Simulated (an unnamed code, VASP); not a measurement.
# How long does r²SCAN take for Be2PbO3?

The system is a crystal of composition Be2PbO3. A relaxation of cell and atoms at the r²SCAN+rVV10 level (6 atoms, 12×12×4 k mesh) finished in 68 s in the unnamed code, on 2 threads of an AMD EPYC 7R13 (Zen 3).

Starting cell: 6 atoms, space group P-6m2, edges of 3.693, 3.693 and 6.601 Å, angles of 90°, 90° and 120°, 12.99 Å³ per atom. Relaxation of cell and atoms, run with the unnamed code. Further output: fields on a grid. Settings: plane waves to 500 eV with PAW; a 12×12×4 k mesh; no spin polarisation. r²SCAN+rVV10 took 68 s on 2 threads of an AMD EPYC 7R13 (Zen 3). Result: relaxed volume 13.23 Å³/atom, no gap.

The cell is the same as at the start above. Single point with forces and stress, computed with VASP 6.6.1. Settings: plane waves to 600 eV with PAW (Be, O, Pb_d); a 9×9×4 k mesh; no spin polarisation; PBEsol. Result: no gap, pressure −0.1 GPa, largest force 0.025 eV/Å.

The r²SCAN+rVV10 run was launched with `dft run input.yaml --threads 2 --pin off --max-ram 29491MiB --backend cpu --events-out ev --progress --plain --runs-dir out`.

Each time is the wall time of a single run on a host shared with other jobs, which makes it rough. The unnamed code was a development build of December 2026, and later builds may differ in speed. Results belong to these settings; their convergence is not shown here.
